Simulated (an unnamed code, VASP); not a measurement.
# What r²SCAN cost for NaGaI4

The system is a crystal of composition NaGaI4. A relaxation of cell and atoms at the r²SCAN+rVV10 level (6 atoms, 4×4×4 k mesh) needed 49 min in VASP, with 1 MPI rank on an AMD EPYC (Zen 5).

Starting cell: 6 atoms, space group P4/mmm, edges of 5.056, 5.056 and 8.370 Å, angles of 90°, 35.66 Å³ per atom. Relaxation of cell and atoms, run with VASP 6.6.1. Settings: plane waves to 550 eV with PAW (Ga_d, I, Na_pv); a 4×4×4 k mesh; no spin polarisation. r²SCAN+rVV10 took 49 min with 1 MPI rank on an AMD EPYC (Zen 5). Result: relaxed volume 36.67 Å³/atom, no gap.

The time of r²SCAN+rVV10 includes a first relaxation with PBE, which took 11 min.

Starting cell: 6 atoms, space group P4/mmm, edges of 5.516, 5.516 and 7.939 Å, angles of 90°, 40.26 Å³ per atom. Relaxation of cell and atoms, computed with the unnamed code. Further output: fields on a grid. Settings: plane waves to 420 eV with PAW; a 4×4×4 k mesh; no spin polarisation; PBEsol. Result: relaxed volume 35.66 Å³/atom, no gap.

Each step of the r²SCAN+rVV10 run was launched with `mpirun -np 1 vasp_std > vasp.out`.

Each time is the wall time of a single run on a shared host, where other jobs can slow it. Results belong to these settings; their convergence is not shown here.
